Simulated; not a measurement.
C2H3AlO: results and run times by method

C2H3AlO (SMILES [OH][Al]1[CH][CH+]1) has 7 atoms, and is taken here with a charge of +1 and with spin multiplicity 2. A run at the r²SCAN-D4/def2-SVP level (75 basis functions) finished in 3.9 s, on 1 thread of an Arm Neoverse V2. Every run below took under ten seconds.

Neighbour distances include: Al–O 1.61 Å, Al–C 2.01 Å, C–C 1.33 Å, O–H 0.96 Å. Single points, computed with an electronic-structure code. Settings: unrestricted. Each run used 1 thread of an Arm Neoverse V2.

Method     Basis                    Energy (hartree)  Wall time  Notes
r²SCAN-D4  def2-SVP (75 functions)  −395.04013        3.9 s      no search from other starts
HF         STO-3G (27 functions)    −389.12310        0.42 s

No ratio is drawn from the two times, since the runs differ in settings. ⟨S²⟩ of the unrestricted determinant reaches 0.93, against 0.75 for a pure spin state.

The r²SCAN-D4/def2-SVP run was launched with:
    dft run input.yaml --threads 1 --pin off --max-ram 2610MiB --events-out events.jsonl --progress --plain --runs-dir runs

Each time is the wall time of a single run on a host shared with other jobs, which makes it rough. The times of the program are those of a development build of December 2026. Unless noted, its times include a search for a lower state from other starts. Results belong to these settings; their convergence is not shown here.
